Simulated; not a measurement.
# Timings for Si52N: PBE, HSE06 and more

The system is a supercell of composition Si52N with a charge of +1 per cell. A run at the HSE06 level (53 atoms, 1×1×1 shifted k mesh) took 24 s, on one NVIDIA H100 GPU and 4 threads of an AMD EPYC 7R13 (Zen 3), building on an earlier run. Every run below took under a minute.

Cell: 53 atoms, edges of 11.604 Å, angles of 60°, 20.84 Å³ per atom. Single points with forces, computed with an electronic-structure code. Settings: no spin polarisation. Each run used one NVIDIA H100 GPU and 4 threads of an AMD EPYC 7R13 (Zen 3).

| Method | Basis | k mesh | Gap (eV) | Largest force (eV/Å) | Wall time | Notes |
| --- | --- | --- | --- | --- | --- | --- |
| PBE | PAW, 420 eV | 2×2×2 shifted | 0.16 | 0.003 | 12 s | started from an earlier run; also populations and analysis of states |
| r²SCAN | PAW, 500 eV | 2×2×2 shifted | 0.21 | 0.085 | 15 s |  |
| HSE06 | PAW, 420 eV | 1×1×1 shifted | 0.88 | 0.338 | 24 s | started from an earlier run; also populations and analysis of states |

No ratio to PBE is drawn for r²SCAN or HSE06, since the runs differ in settings. At one k point in this cell, the results of HSE06 may be off.

Times are wall-clock times, each measured once on a shared host, where other jobs can slow it. Other jobs may have used the GPU too. The program was a development build of December 2026, and later builds may differ in speed. Gaps lie between the cell's highest filled and lowest empty level on the k mesh. Results belong to these settings; their convergence is not shown here.
